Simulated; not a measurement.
# What LDA and CCSD(T) cost for C3H7GaO

C3H7GaO (SMILES C=C(O)[CH2][GaH2]) has 12 atoms, and is taken here as neutral and with spin multiplicity 1. A run at the CCSD(T)/def2-TZVPP level (270 basis functions) needed 2.3 min, on 4 threads of an Intel Xeon Platinum 8488C (Sapphire Rapids). Every run below took under five minutes.

Neighbour distances include: Ga–C 2.01 Å, C–O 1.39 Å, C–C 1.33 to 1.48 Å, Ga–H 1.57 Å. Single points, run with an electronic-structure code. Each run used 4 threads of an Intel Xeon Platinum 8488C (Sapphire Rapids).

| Method | Basis | Energy (hartree) | Correlation energy (hartree) | HOMO–LUMO gap (eV) | Dipole (D) | Wall time | Notes |
| --- | --- | --- | --- | --- | --- | --- | --- |
| LDA | def2-TZVPP (270 functions) | −2113.97075 | – | 4.05 | – | 1.1 s |  |
| revPBE-D4 | def2-TZVPP (270 functions) | −2118.47770 | – | 4.20 | – | 1.5 s |  |
| B97M-V | def2-TZVPP (270 functions) | −2118.26650 | – | 4.49 | – | 6.0 s |  |
| r²SCAN-D4 | def2-TZVPP (270 functions) | −2118.53244 | – | 4.68 | 1.49 | 3.5 s | also forces |
| HF | def2-SVPD (177 functions) | −2130.51064 | – | – | – | 0.70 s | scalar-relativistic |
| HSE06-D4 | def2-TZVPP (270 functions) | −2118.16556 | – | 5.33 | – | 2.5 s |  |
| LC-ωPBE | def2-TZVPP (270 functions) | −2118.27867 | – | 10.86 | – | 2.3 s |  |
| PBE0-D4 | def2-TZVPP (270 functions) | −2118.17742 | – | 6.10 | – | 2.5 s |  |
| B2PLYP | def2-TZVPP (270 functions) | −2118.12360 | – | – | – | 4.1 s | 13 frozen orbitals |
| MP2 | def2-QZVPP (527 functions) | −2117.14927 | −1.27086 | – | – | 21 s | 13 frozen orbitals |
| RPA@PBE | def2-TZVPP (270 functions) | −2117.31856 | −1.56191 | – | – | 3.8 s | 13 frozen orbitals |
| CCSD(T) | def2-TZVPP (270 functions) | −2116.87358 | −1.04416 | – | – | 2.3 min | 13 frozen orbitals |

At the same numerical settings on the same kind of machine, B2PLYP/def2-TZVPP took about 3.7 times as long as LDA/def2-TZVPP, RPA@PBE/def2-TZVPP about 3.5 times and CCSD(T)/def2-TZVPP about 130 times. No ratio to LDA/def2-TZVPP is drawn for r²SCAN-D4/def2-TZVPP or MP2/def2-QZVPP, since the runs differ in settings.

The CCSD(T)/def2-TZVPP run was launched with `dft run in.yaml --threads 4 --pin off --events-out ev --progress --plain --max-ram 10444MiB`.

Times are wall-clock times, each measured once on a shared host, where other jobs can slow it. The program was a development build of December 2026, and later builds may differ in speed. Unless noted, its times include a search for a lower state from other starts. Results belong to these settings; their convergence is not shown here.
